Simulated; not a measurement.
# C4H13NSi at 3 levels of theory: results, times and hardware

C4H13NSi has 19 atoms, and is taken here with a charge of −1 and with spin multiplicity 2. A run at the PBE0-D4/def2-TZVPD level (345 basis functions) took 2.4 min, on 4 threads of an Intel Xeon at 2.5 GHz.

Neighbour distances include: Si–N 1.74 Å, Si–C 1.88 Å, C–N 1.45 to 1.46 Å, C–C 1.53 Å. Single points, computed with an electronic-structure code. Settings: def2-TZVPD (345 functions); unrestricted; no search from other starts. Each run used 4 threads of an Intel Xeon at 2.5 GHz.
- PBE-D4 (started from an earlier run): 44 s; energy −504.13040 hartree
- LC-ωPBE (started from an earlier run): 2.3 min; energy −504.33097 hartree
- PBE0-D4: 2.4 min; energy −504.18849 hartree

No ratio to PBE-D4 is drawn for LC-ωPBE or PBE0-D4, because of different settings or a start from an earlier run. The highest filled level lies above zero in at least one run, where the extra charge is then held only by the finite basis.

The PBE0-D4 run was launched with `dft run in.yaml --threads 4 --pin off --events-out ev --progress --plain --max-ram 4787MiB`.

Each time is the wall time of a single run on a shared host, where other jobs can slow it. The program was a development build of December 2026, and later builds may differ in speed. The results hold for the settings shown, and need not be converged.
